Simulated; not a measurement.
# The cost of calculations on C2H2LiP

C2H2LiP (SMILES P=[C]1[Li-][CH+]1) has 6 atoms, and is taken here as neutral and with spin multiplicity 1. A run at the r²SCAN-D4/def2-SVP level (65 basis functions) finished in 1.0 s, on 2 threads of an Arm Neoverse V1. Every run below took under ten seconds.

Neighbour distances include: C–P 1.68 Å, C–C 1.27 Å, Li–C 1.94 to 2.19 Å, P–H 1.40 Å. Single points, computed with an electronic-structure code. Each one ran with 2 threads of an Arm Neoverse V1.
- r²SCAN-D4 (def2-SVP, 65 functions; no search from other starts): 1.0 s; energy −425.98303 hartree
- HF (STO-3G, 26 functions): 0.08 s; energy −420.11952 hartree

No cost ratio is given, since the runs differ in settings.

The r²SCAN-D4/def2-SVP run was launched with `dft run input.yaml --threads 2 --pin off --max-ram 4350MiB --events-out events.jsonl --progress --plain --runs-dir runs`.

Each time is the wall time of a single run on a shared host, where other jobs can slow it. The times of the program are those of a development build of December 2026. Unless noted, its times include a search for a lower state from other starts. Results belong to these settings; their convergence is not shown here.
